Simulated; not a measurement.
# Ca2F at 2 levels of theory: results, times and hardware

The system is a crystal of composition Ca2F. A relaxation of cell and atoms at the r²SCAN level (3 atoms, 12×12×10 k mesh) needed 6.5 min, on 1 thread of an Arm Neoverse V1. Every run below took under ten minutes.

Starting cell: 3 atoms, space group P6/mmm, edges of 4.471, 4.471 and 4.828 Å, angles of 90°, 90° and 120°, 27.86 Å³ per atom. Relaxations of cell and atoms, computed with an electronic-structure code. Settings: a 12×12×10 k mesh; no spin polarisation.
- PBE (plane waves to 420 eV with PAW): 2.5 min on 1 thread of an Arm Neoverse V2; relaxed volume 34.05 Å³/atom, no gap
- r²SCAN (plane waves to 500 eV with PAW; also fields on a grid): 6.5 min on 1 thread of an Arm Neoverse V1; relaxed volume 34.12 Å³/atom, no gap

No cost ratio is given, since the runs differ in hardware and settings.

The r²SCAN run was launched with `dft run input.yaml --threads 1 --pin off --max-ram 3072MiB --backend cpu --events-out ev --progress --plain --runs-dir out`.

Times are wall-clock times, each measured once on a shared host, where other jobs can slow it. The times of the program are those of a development build of December 2026. The results hold for the settings shown, and need not be converged.
